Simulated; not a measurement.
# Timings for CH3BCl2Ge: HF and r²SCAN

CH3BCl2Ge (SMILES B[CH]1[Cl+][Ge-]1[Cl]) has 8 atoms, and is taken here as neutral and with spin multiplicity 1. A run at the r²SCAN-D4/def2-SVP level (111 basis functions) took 2.0 s, on 2 threads of an Intel Xeon Platinum 8259CL (Cascade Lake). Every run below took under ten seconds.

Neighbour distances include: Ge–Cl 2.16 to 2.44 Å, Ge–C 2.14 Å, C–Cl 1.81 Å, B–C 1.50 Å. Single points, run with an electronic-structure code. Each run used 2 threads of an Intel Xeon Platinum 8259CL (Cascade Lake).
- r²SCAN-D4 (def2-SVP, 111 functions; no search from other starts): 2.0 s; energy −3061.47261 hartree, HOMO–LUMO gap 4.03 eV
- HF (STO-3G, 49 functions): 0.38 s; energy −3024.45011 hartree

No ratio is drawn from the two times, since the runs differ in settings.

The r²SCAN-D4/def2-SVP run was launched with `dft run input.yaml --threads 2 --pin off --max-ram 4350MiB --events-out events.jsonl --progress --plain --runs-dir runs`.

Times are wall-clock times, each measured once on a shared host, where other jobs can slow it. The program was a development build of December 2026, and later builds may differ in speed. Unless noted, its times include a search for a lower state from other starts. Results belong to these settings; their convergence is not shown here.
